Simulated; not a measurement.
# The cost of calculations on CBF2Ga

CBF2Ga has 5 atoms, and is taken here as neutral and with spin multiplicity 1. A run at the r²SCAN-D4/def2-SVP level (88 basis functions) finished in 2.7 s, on 1 thread of an Arm Neoverse V1. Every run below took under ten seconds.

Neighbour distances include: Ga–F 2.23 Å, Ga–C 2.13 Å, C–F 1.47 Å, B–F 1.30 Å. Single points, computed with an electronic-structure code. Each one ran with 1 thread of an Arm Neoverse V1.

| Method | Basis | Energy (hartree) | Wall time | Notes |
| --- | --- | --- | --- | --- |
| r²SCAN-D4 | def2-SVP (88 functions) | −2186.85745 | 2.7 s | no search from other starts |
| HF | STO-3G (38 functions) | −2158.60370 | 1.1 s |  |

No ratio is drawn from the two times, since the runs differ in settings.

The r²SCAN-D4/def2-SVP run was launched with `dft run input.yaml --threads 1 --pin off --max-ram 2610MiB --events-out events.jsonl --progress --plain --runs-dir runs`.

Times are wall-clock times, each measured once on a shared host, where other jobs can slow it. The program was a development build of December 2026, and later builds may differ in speed. Unless noted, its times include a search for a lower state from other starts. The results hold for the settings shown, and need not be converged.
